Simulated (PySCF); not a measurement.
# How long does M06-2X take for C4H4N?

C4H4N (SMILES C=[C]C1C=N1) has 9 atoms, and is taken here as neutral and with spin multiplicity 2. A run at the M06-2X/def2-TZVP level (179 basis functions) took 39 s in PySCF, on 1 thread of an Intel Xeon Platinum 8259CL (Cascade Lake).

Neighbour distances: C–N 1.25 to 1.55 Å, C–C 1.31 to 1.46 Å, C–H 1.09 to 1.10 Å. Single points, computed with PySCF 2.14.0 (with in-house routines). Settings: unrestricted; density fitting. Hardware for each run: 1 thread of an Intel Xeon Platinum 8259CL (Cascade Lake).
- LDA (pcseg-1, 90 functions): 5.6 s; energy −207.48326 hartree, dipole 2.73 D
- TPSS-D3(BJ) (pcseg-2, 206 functions): 51 s; energy −209.52592 hartree, dipole 2.58 D
- M06-2X (def2-TZVP, 179 functions): 39 s; energy −209.38557 hartree, dipole 2.64 D

No ratio to LDA/pcseg-1 is drawn for TPSS-D3(BJ)/pcseg-2 or M06-2X/def2-TZVP, since the runs differ in settings.

Times are wall-clock times, each measured once on a host shared with other jobs, which makes it rough. The results hold for the settings shown, and need not be converged.
